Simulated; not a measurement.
# The cost of calculations on C2HNS2

C2HNS2 (SMILES C#N.S=C=S) has 6 atoms, and is taken here as neutral and with spin multiplicity 1. A run at the CCSD(T)/def2-TZVPPD level (230 basis functions) finished in 62 s, on 4 threads of an Arm Neoverse V2. Every run below took under five minutes.

Neighbour distances: C–S 1.54 to 1.55 Å, C–N 1.15 Å, C–H 1.07 Å. No bond of normal length joins CHN and CS2, which come within 3.36 Å. Single points, computed with an electronic-structure code. Each run used 4 threads of an Arm Neoverse V2.

| Method | Basis | Energy (hartree) | Correlation energy (hartree) | HOMO–LUMO gap (eV) | Wall time | Notes |
| --- | --- | --- | --- | --- | --- | --- |
| PBE-D4 | def2-TZVPPD (230 functions) | −927.50863 | – | – | 1.6 s |  |
| revPBE-D4 | def2-TZVPPD (230 functions) | −927.84204 | – | – | 1.6 s |  |
| B97M-V | def2-TZVPPD (230 functions) | −927.78851 | – | – | 5.5 s |  |
| r²SCAN-D4 | def2-TZVPPD (230 functions) | −927.86910 | – | – | 3.3 s |  |
| HF | STO-3G (34 functions) | −915.39798 | – | – | 0.10 s |  |
| B3LYP-D4 | def2-TZVPPD (230 functions) | −928.04040 | – | – | 2.3 s |  |
| PBE0-D4 | def2-TZVPPD (230 functions) | −927.55815 | – | 5.79 | 2.1 s |  |
| ωB97M-V | def2-TZVPPD (230 functions) | −927.91271 | – | – | 6.0 s |  |
| B2PLYP | def2-TZVPPD (230 functions) | −927.64910 | – | – | 4.3 s | 13 frozen orbitals |
| MP2 | def2-QZVPPD (380 functions) | −926.79975 | −0.90258 | – | 11 s | 13 frozen orbitals |
| CCSD(T) | def2-TZVPPD (230 functions) | −926.78442 | −0.91352 | – | 62 s | 13 frozen orbitals |

At the same numerical settings on the same kind of machine, ωB97M-V/def2-TZVPPD took about 3.8 times as long as PBE-D4/def2-TZVPPD, B2PLYP/def2-TZVPPD about 2.7 times and CCSD(T)/def2-TZVPPD about 38 times. No ratio to PBE-D4/def2-TZVPPD is drawn for MP2/def2-QZVPPD, since the runs differ in settings.

Neighbour distances at the start: C–S 1.57 to 1.58 Å, C–N 1.17 Å, C–H 1.09 Å. No bond of normal length joins CHN and CS2, which come within 3.36 Å. Geometry optimisations, computed with an electronic-structure code. Settings: def2-SVPD (122 functions).

| Method | Energy (hartree) | Correlation energy (hartree) | Dipole (D) | Wall time | Hardware |
| --- | --- | --- | --- | --- | --- |
| PBE-D4 | −927.09436 | – | 2.37 | 16 s | 1 thread, AMD EPYC 9R45 (Zen 5) |
| ωB97X-V | −927.40386 | – | 2.44 | 75 s | 1 thread, AMD EPYC 9R45 (Zen 5) |
| MP2 | −926.16267 | −0.72187 | – | 1.7 min | 1 thread, Arm Neoverse V2 |

No ratio to PBE-D4 is drawn for ωB97X-V or MP2, because of different hardware or possibly different numbers of steps.

The CCSD(T)/def2-TZVPPD run was launched with `dft run in.yaml --threads 4 --pin off --events-out ev --progress --plain --max-ram 9574MiB`.

Each time is the wall time of a single run on a shared host, where other jobs can slow it. The times of the program are those of a development build of December 2026. Unless noted, its times include a search for a lower state from other starts. The results hold for the settings shown, and need not be converged.
